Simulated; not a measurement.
# AlB2 at 10 levels of theory: results, times and hardware

AlB2 has 3 atoms, and is taken here as neutral and with spin multiplicity 4, which need not be its ground state. A run at the CCSD(T)/cc-pVDZ level (46 basis functions) took 18 s, on 1 thread of an AMD EPYC 7R13 (Zen 3).

Neighbour distances: Al–B 1.99 to 2.20 Å. Single points, run with an electronic-structure code. Settings: cc-pVDZ (46 functions). Each one ran with 1 thread of an AMD EPYC 7R13 (Zen 3).

| Method | Energy (hartree) | Correlation energy (hartree) | Wall time | Notes |
| --- | --- | --- | --- | --- |
| LDA | −290.17409 | – | 3.1 s | unrestricted |
| PBE | −291.58803 | – | 8.0 s | unrestricted |
| r²SCAN | −291.74410 | – | 23 s | unrestricted |
| HF | −291.01328 | – | 2.9 s | unrestricted |
| B3LYP | −291.82149 | – | 3.1 s | unrestricted |
| PBE0 | −291.61206 | – | 9.0 s | unrestricted |
| ωB97M-V | −291.75117 | – | 8.0 s | unrestricted |
| B2PLYP | −291.61225 | – | 14 s | 7 frozen orbitals; unrestricted |
| RPA@PBE | −291.31774 | −0.37824 | 9.0 s | 7 frozen orbitals; unrestricted |
| CCSD(T) | −291.19925 | −0.20441 | 18 s | 7 frozen orbitals; restricted open-shell |

No ratio to PBE is drawn for the higher levels, because of different settings or searches for a lower state. ⟨S²⟩ of the unrestricted determinant reaches 4.49, against 3.75 for a pure spin state. The T1 diagnostic reaches 0.067, so coupled cluster is less dependable here than usual.

The CCSD(T) run was launched with `dft run in.yaml --threads 1 --pin off --events-out ev --progress --plain --max-ram 4096MiB --backend cpu`.

Times are wall-clock times, each measured once on a shared host, where other jobs can slow it. The times of the program are those of a development build of December 2026. Unless noted, its times include a search for a lower state from other starts. The results hold for the settings shown, and need not be converged.
